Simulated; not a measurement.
# Timings for C4H9CuO: PBE, CCSD(T) and more

C4H9CuO has 15 atoms, and is taken here with a charge of +1 and with spin multiplicity 2. A run at the CCSD(T)/def2-TZVPP level (345 basis functions) took 72 s, on one NVIDIA H100 GPU and 2 threads of an AMD EPYC 7R13 (Zen 3). Every run below took under five minutes.

Neighbour distances: Cu–O 1.80 Å, C–O 1.40 Å, C–C 1.53 Å, C–H 1.09 to 1.10 Å. Single points, computed with an electronic-structure code. Settings: unrestricted. Each one ran with one NVIDIA H100 GPU and 2 threads of an AMD EPYC 7R13 (Zen 3).

| Method | Basis | Energy (hartree) | Correlation energy (hartree) | Wall time | Notes |
| --- | --- | --- | --- | --- | --- |
| PBE-D4 | def2-TZVPP (345 functions) | −1872.84510 | – | 9.0 s |  |
| r²SCAN-D4 | def2-TZVPP (345 functions) | −1873.23381 | – | 11 s |  |
| B3LYP-D4 | def2-TZVPP (345 functions) | −1873.44850 | – | 7.0 s |  |
| PBE0-D4 | def2-TZVPP (345 functions) | −1872.86315 | – | 7.0 s |  |
| ωB97M-V | def2-TZVPP (345 functions) | −1873.16931 | – | 13 s |  |
| B2PLYP | def2-TZVPP (345 functions) | −1872.88932 | – | 6.5 s | 14 frozen orbitals |
| MP2 | def2-QZVPP (655 functions) | −1871.85689 | −1.45999 | 14 s | 14 frozen orbitals |
| CCSD(T) | def2-TZVPP (345 functions) | −1871.76987 | −1.42442 | 72 s | 14 frozen orbitals |

No ratio to PBE-D4/def2-TZVPP is drawn for the higher levels, because of different settings or searches for a lower state.

The CCSD(T)/def2-TZVPP run was launched with `dft run in.yaml --threads 2 --pin off --events-out ev --progress --plain --max-ram 22528MiB --backend cuda --devices 0, --max-vram 18GiB`.

Each time is the wall time of a single run on a host shared with other jobs, which makes it rough. Other jobs may have used the GPU too. The times of the program are those of a development build of December 2026. Unless noted, its times include a search for a lower state from other starts. Results belong to these settings; their convergence is not shown here.
